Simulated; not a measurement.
The cost of calculations on ScP3H6O12

The system is a periodic cell of composition ScP3H6O12. A run at the r²SCAN level (44 atoms, 3×3×3 k mesh) took 3.9 min, on 1 thread of an Arm Neoverse V1. Every run below took under five minutes.

Cell: 44 atoms, space group R3c, edges of 10.094 Å, angles of 48.6°, 12.09 Å³ per atom. Single points with forces, stress, populations and field gradients, computed with an electronic-structure code. Settings: a 3×3×3 k mesh; no spin polarisation. Hardware for each run: 1 thread of an Arm Neoverse V1.

Method  Basis        Gap (eV)  Pressure (GPa)  Largest force (eV/Å)  Wall time  Notes
PBE     PAW, 420 eV  5.34      0.4             0.368                 1.9 min    also fields on a grid
r²SCAN  PAW, 500 eV  5.91      −3.8            0.790                 3.9 min

No ratio is drawn from the two times, since the runs differ in settings.

The r²SCAN run was launched with:
    dft run input.yaml --threads 1 --pin off --max-ram 2560MiB --backend cpu --events-out ev --progress --plain --runs-dir out

Each time is the wall time of a single run on a shared host, where other jobs can slow it. The times of the program are those of a development build of December 2026. Gaps are read on the k mesh, which can miss the band edges. The results hold for the settings shown, and need not be converged.
